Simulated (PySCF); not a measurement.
# C6H8F at 2 levels of theory: results, times and hardware

C6H8F (SMILES C#C[C+](C)CCF) has 15 atoms, and is taken here with a charge of +1 and with spin multiplicity 1. An NMR calculation at the PBE0/pcSseg-1 level (159 basis functions) finished in 13 s in PySCF, on 1 thread of an Arm Neoverse V2. Every run below took under a minute.

Neighbour distances: C–F 1.37 Å, C–C 1.21 to 1.53 Å, C–H 1.06 to 1.10 Å. NMR calculation, computed with PySCF 2.14.0 (with in-house routines). Settings: pcSseg-1 (159 functions); density fitting. PBE0 took 13 s on 1 thread of an Arm Neoverse V2. Result: mean C shielding 48.3 ppm, mean H shielding 26.16 ppm, HOMO–LUMO gap 4.47 eV.

Another geometry was used too. Neighbour distances: C–F 1.36 Å, C–C 1.22 to 1.55 Å, C–H 1.08 to 1.12 Å. Single point, computed with PySCF 2.14.0 (with in-house routines). Settings: ma-def2-SVP (166 functions); density fitting. ωB97X-D3(BJ) took 8.7 s on 1 thread of an Arm Neoverse V1. Result: energy −332.79936 hartree, HOMO–LUMO gap 9.30 eV.

Times are wall-clock times, each measured once on a host shared with other jobs, which makes it rough. The results hold for the settings shown, and need not be converged.
